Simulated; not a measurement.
# What r²SCAN and CCSD(T) cost for CH6FN2

CH6FN2 (SMILES [NH3+]NCF) has 10 atoms, and is taken here with a charge of +1 and with spin multiplicity 1. A run at the CCSD(T)/def2-TZVP level (160 basis functions) took 47 s, on 2 threads of an Arm Neoverse V1. Every run below took under a minute.

Neighbour distances include: C–F 1.38 Å, N–N 1.44 Å, C–N 1.44 Å, N–H 1.02 to 1.04 Å. Single points, computed with an electronic-structure code. Hardware for each run: 2 threads of an Arm Neoverse V1.

| Method | Basis | Energy (hartree) | Correlation energy (hartree) | HOMO–LUMO gap (eV) | Wall time | Notes |
| --- | --- | --- | --- | --- | --- | --- |
| PBE0 | def2-TZVPD (205 functions) | −250.59932 | – | 8.85 | 4.8 s | also forces |
| CCSD(T) | def2-TZVP (160 functions) | −250.40343 | −0.88428 | – | 47 s | 4 frozen orbitals |

No ratio is drawn from the two times, since the runs differ in settings.

Another geometry was used too. Neighbour distances include: C–F 1.36 Å, N–N 1.43 Å, C–N 1.45 Å, N–H 1.02 to 1.04 Å. Single point, run with an electronic-structure code. Settings: def2-SVP (86 functions); no search from other starts. r²SCAN-D4 took 1.5 s on 2 threads of an Arm Neoverse V1. Result: energy −250.43251 hartree.

The CCSD(T)/def2-TZVP run was launched with `dft run input.yaml --threads 2 --pin off --max-ram 4350MiB --events-out events.jsonl --progress --plain --runs-dir runs`.

Times are wall-clock times, each measured once on a host shared with other jobs, which makes it rough. The times of the program are those of a development build of December 2026. Unless noted, its times include a search for a lower state from other starts. The results hold for the settings shown, and need not be converged.
